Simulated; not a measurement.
# How long does CCSD(T) take for CH2As?

CH2As has 4 atoms, and is taken here with a charge of +1 and with spin multiplicity 5, which need not be its ground state. A run at the CCSD(T)/def2-QZVPP level (206 basis functions) took 6.0 min, on 1 thread of an AMD EPYC 7R43 (Zen 3).

Neighbour distances: C–As 1.99 Å, C–H 1.08 Å. Single points, computed with an electronic-structure code.

| Method | Basis | Energy (hartree) | Correlation energy (hartree) | Wall time | Hardware | Notes |
| --- | --- | --- | --- | --- | --- | --- |
| BLYP | def2-QZVPP (206 functions) | −2274.75163 | – | 6.5 s | 1 thread, AMD EPYC 7R43 (Zen 3) | unrestricted |
| PBE | def2-QZVPP (206 functions) | −2274.32663 | – | 6.0 s | 1 thread, AMD EPYC 7R43 (Zen 3) | unrestricted |
| B97M-V | def2-QZVPP (206 functions) | −2274.29861 | – | 21 s | 1 thread, AMD EPYC 7R43 (Zen 3) | unrestricted |
| r²SCAN | def2-QZVPP (206 functions) | −2274.68645 | – | 12 s | 1 thread, AMD EPYC 7R43 (Zen 3) | unrestricted |
| HF | def2-QZVPP (206 functions) | −2272.86559 | – | 8.0 s | 1 thread, AMD EPYC 7R43 (Zen 3) | unrestricted |
| B3LYP | def2-QZVPP (206 functions) | −2274.75917 | – | 9.5 s | 1 thread, AMD EPYC 7R43 (Zen 3) | unrestricted |
| PBE0 | def2-QZVPP (206 functions) | −2274.39868 | – | 11 s | 1 thread, AMD EPYC 7R43 (Zen 3) | unrestricted |
| ωB97M-V | def2-QZVPP (206 functions) | −2274.56868 | – | 24 s | 1 thread, AMD EPYC 7R43 (Zen 3) | unrestricted |
| B2PLYP | def2-QZVPP (206 functions) | −2274.27070 | – | 17 s | 1 thread, AMD EPYC 7R43 (Zen 3) | 15 frozen orbitals; unrestricted |
| CCSD(T) | def2-TZVPP (107 functions) | −2273.04885 | −0.23932 | 8.5 s | 1 × NVIDIA H100 + 2 threads, AMD EPYC 7R13 (Zen 3) | 15 frozen orbitals; restricted open-shell |
| CCSD(T) | def2-QZVPP (206 functions) | −2273.10728 | −0.25090 | 6.0 min | 1 thread, AMD EPYC 7R43 (Zen 3) | 15 frozen orbitals; restricted open-shell |

No ratio to PBE/def2-QZVPP is drawn for the higher levels, because of different hardware or settings or searches for a lower state.

The CCSD(T)/def2-QZVPP run was launched with `dft run in.yaml --threads 1 --pin off --events-out ev --progress --plain --max-ram 2393MiB`.

Times are wall-clock times, each measured once on a host shared with other jobs, which makes it rough. Other jobs may have used the GPU too. The times of the program are those of a development build of December 2026. Unless noted, its times include a search for a lower state from other starts. Results belong to these settings; their convergence is not shown here.
